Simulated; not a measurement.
# The cost of calculations on CH6AlBGaN

CH6AlBGaN has 11 atoms, and is taken here as neutral and with spin multiplicity 1. A run at the CCSD(T)/def2-TZVPP level (267 basis functions) took 4.8 min, on 4 threads of an Arm Neoverse V1.

Neighbour distances include: Ga–B 2.03 Å, Al–C 2.10 Å, Al–B 2.01 Å, C–N 1.15 Å. Single points, run with an electronic-structure code. Each run used 4 threads of an Arm Neoverse V1.

| Method | Basis | Energy (hartree) | Correlation energy (hartree) | HOMO–LUMO gap (eV) | Dipole (D) | Wall time | Notes |
| --- | --- | --- | --- | --- | --- | --- | --- |
| LDA | def2-TZVPP (267 functions) | −2283.35335 | – | 1.82 | – | 2.1 s |  |
| BLYP-D4 | def2-TZVPP (267 functions) | −2288.60299 | – | 1.88 | – | 3.9 s |  |
| B97M-V | def2-TZVPP (267 functions) | −2288.14680 | – | 2.30 | – | 14 s |  |
| r²SCAN-D4 | def2-TZVPP (267 functions) | −2288.45021 | – | 2.18 | 6.55 | 8.0 s | also forces |
| CAM-B3LYP-D4 | def2-TZVPP (267 functions) | −2288.61785 | – | 5.82 | – | 6.5 s |  |
| HSE06-D4 | def2-TZVPP (267 functions) | −2288.03009 | – | 2.87 | – | 5.5 s |  |
| PBE0-D4 | def2-TZVPP (267 functions) | −2288.04449 | – | 3.63 | – | 5.5 s |  |
| B2PLYP | def2-TZVPP (267 functions) | −2287.96762 | – | – | – | 9.5 s | 17 frozen orbitals |
| MP2 | def2-QZVPP (510 functions) | −2286.73111 | −1.06771 | – | – | 42 s | 17 frozen orbitals |
| RPA@PBE | def2-TZVPP (267 functions) | −2286.84915 | −1.31529 | – | – | 15 s | 17 frozen orbitals |
| CCSD(T) | def2-TZVPP (267 functions) | −2286.47000 | −0.85899 | – | – | 4.8 min | 17 frozen orbitals |

With matching settings and hardware, B2PLYP/def2-TZVPP took about 4.6 times as long as LDA/def2-TZVPP, RPA@PBE/def2-TZVPP about 7.0 times and CCSD(T)/def2-TZVPP about 140 times. No ratio to LDA/def2-TZVPP is drawn for r²SCAN-D4/def2-TZVPP or MP2/def2-QZVPP, since the runs differ in settings.

The CCSD(T)/def2-TZVPP run was launched with `dft run in.yaml --threads 4 --pin off --events-out ev --progress --plain --max-ram 10444MiB`.

Times are wall-clock times, each measured once on a shared host, where other jobs can slow it. The program was a development build of December 2026, and later builds may differ in speed. Unless noted, its times include a search for a lower state from other starts. The results hold for the settings shown, and need not be converged.
